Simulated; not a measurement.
# LaZr4O3 at 2 levels of theory: results, times and hardware

The system is a crystal of composition LaZr4O3. A run at the r²SCAN level (8 atoms, 12×12×4 k mesh) finished in 32 s, on 1 thread of an Intel Xeon 6975P-C (Granite Rapids). Every run below took under a minute.

Cell: 8 atoms, space group P-3m1, edges of 3.327, 3.327 and 13.635 Å, angles of 90°, 90° and 120°, 16.34 Å³ per atom. Single points with forces and stress, run with an electronic-structure code. Settings: no spin polarisation. Each run used 1 thread of an Intel Xeon 6975P-C (Granite Rapids).
- PBE (plane waves to 420 eV with PAW; 6×6×2 mesh): 3.6 s; no gap, pressure 0.0 GPa, largest force 0.045 eV/Å
- r²SCAN (plane waves to 500 eV with PAW; 12×12×4 mesh): 32 s; no gap, pressure −1.1 GPa, largest force 0.055 eV/Å

No cost ratio is given, since the runs differ in settings.

The r²SCAN run was launched with `dft run input.yaml --threads 1 --pin off --max-ram 2560MiB --backend cpu --events-out ev --progress --plain --runs-dir out`.

Times are wall-clock times, each measured once on a shared host, where other jobs can slow it. The times of the program are those of a development build of December 2026. The results hold for the settings shown, and need not be converged.
